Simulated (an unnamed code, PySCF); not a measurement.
# How long does PBE0 take for Ge2SiH6?

Ge2SiH6 (SMILES [SiH3][Ge][GeH3]) has 9 atoms, and is taken here as neutral and with spin multiplicity 1. An NMR calculation at the PBE0/pcSseg-2 level (253 basis functions) took 27 s in PySCF, on 1 thread of an Intel Xeon 6975P-C (Granite Rapids).

Neighbour distances: Ge–Ge 2.47 Å, Ge–Si 2.42 Å, Ge–H 1.52 Å, Si–H 1.47 to 1.48 Å. Single points, run with the unnamed code. Each one ran with 2 threads of an Intel Xeon 6975P-C (Granite Rapids).

| Method | Basis | Energy (hartree) | HOMO–LUMO gap (eV) | Notes |
| --- | --- | --- | --- | --- |
| r²SCAN-D4 | def2-SVP (112 functions) | −4446.40255 | 1.65 | no search from other starts |
| HF | STO-3G (51 functions) | −4392.57429 | – |  |

Another geometry was used too. Neighbour distances: Ge–Ge 2.49 Å, Ge–Si 2.45 Å, Ge–H 1.54 to 1.55 Å, Si–H 1.50 to 1.51 Å. NMR calculation with field gradients and a triplet excitation, run with PySCF 2.14.0 (with in-house routines). Settings: pcSseg-2 (253 functions); density fitting. PBE0 took 27 s on 1 thread of an Intel Xeon 6975P-C (Granite Rapids). Result: mean H shielding 26.51 ppm, HOMO–LUMO gap 3.18 eV.

The r²SCAN-D4/def2-SVP run was launched with `dft run input.yaml --threads 2 --pin off --max-ram 4350MiB --events-out events.jsonl --progress --plain --runs-dir runs`.

Times are wall-clock times, each measured once on a host shared with other jobs, which makes it rough. The results hold for the settings shown, and need not be converged.
